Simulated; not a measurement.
# How long does CCSD(T) take for C2HBCl?

C2HBCl has 5 atoms, and is taken here as neutral and with spin multiplicity 2. A run at the CCSD(T)/def2-TZVPP level (149 basis functions) needed 30 s, on 2 threads of an Arm Neoverse V1. Every run below took under a minute.

Neighbour distances: C–Cl 1.68 Å, C–C 1.35 Å, B–C 1.46 to 1.47 Å, C–H 1.08 Å. The geometry need not be a minimum. Single points, computed with an electronic-structure code. Settings: def2-TZVPP (149 functions); unrestricted. Hardware for each run: 2 threads of an Arm Neoverse V1.

| Method | Energy (hartree) | Correlation energy (hartree) | Wall time | Notes |
| --- | --- | --- | --- | --- |
| PBE-D4 | −561.45120 | – | 2.4 s |  |
| r²SCAN-D4 | −561.68334 | – | 7.0 s |  |
| B3LYP-D4 | −561.79489 | – | 3.7 s |  |
| PBE0-D4 | −561.49607 | – | 3.6 s |  |
| ωB97M-V | −561.70838 | – | 11 s |  |
| CCSD(T) | −561.03608 | −0.61032 | 30 s | 8 frozen orbitals |

No ratio to PBE-D4 is drawn for the higher levels, because of different settings or searches for a lower state.

The CCSD(T) run was launched with `dft run in.yaml --threads 2 --pin off --events-out ev --progress --plain --max-ram 4352MiB`.

Each time is the wall time of a single run on a shared host, where other jobs can slow it. The times of the program are those of a development build of December 2026. Unless noted, its times include a search for a lower state from other starts. Results belong to these settings; their convergence is not shown here.
